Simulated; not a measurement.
# ZrZn15O16: results and run times by method

The system is a supercell of composition ZrZn15O16 with a charge of +1 per cell. A run at the HSE06 level (32 atoms, 1×1×1 shifted k mesh) took 2.9 min, on 8 threads of an Intel Xeon at 2.5 GHz (Skylake/Cascade Lake), building on an earlier run. Every run below took under five minutes.

Cell: 32 atoms, edges of 6.560, 6.560 and 10.588 Å, angles of 90°, 90° and 120°, 12.33 Å³ per atom. Single points with forces, run with an electronic-structure code. Settings: a 1×1×1 shifted k mesh; spin-polarised; total moment held. Each run used 8 threads of an Intel Xeon at 2.5 GHz (Skylake/Cascade Lake).

| Method | Basis | Gap (eV) | Largest force (eV/Å) | Net moment (μB) | Wall time | Notes |
| --- | --- | --- | --- | --- | --- | --- |
| PBE | PAW (an earlier set), 550 eV | 0.12 | 0.033 | 1.00 | 14 s |  |
| r²SCAN | PAW (an earlier set), 500 eV | 0.13 | 0.062 | 1.00 | 28 s |  |
| HSE06 | PAW (an earlier set), 420 eV | 0.61 | 0.315 | 1.00 | 2.9 min | started from an earlier run; also populations, field gradients and analysis of states |

No ratio to PBE is drawn for r²SCAN or HSE06, since the runs differ in settings. At one k point in this cell, the results of HSE06 may be off.

The HSE06 run was launched with `dft run input.yaml --threads 8 --pin off --max-ram 19783MiB --backend cpu --events-out ev --progress --plain --runs-dir out`.

Times are wall-clock times, each measured once on a shared host, where other jobs can slow it. The times of the program are those of a development build of December 2026. With spin, its times can include a search for a lower state. Gaps lie between the cell's highest filled and lowest empty level on the k mesh. The 1×1×1 mesh is coarse, and a denser one would cost more. The results hold for the settings shown, and need not be converged.
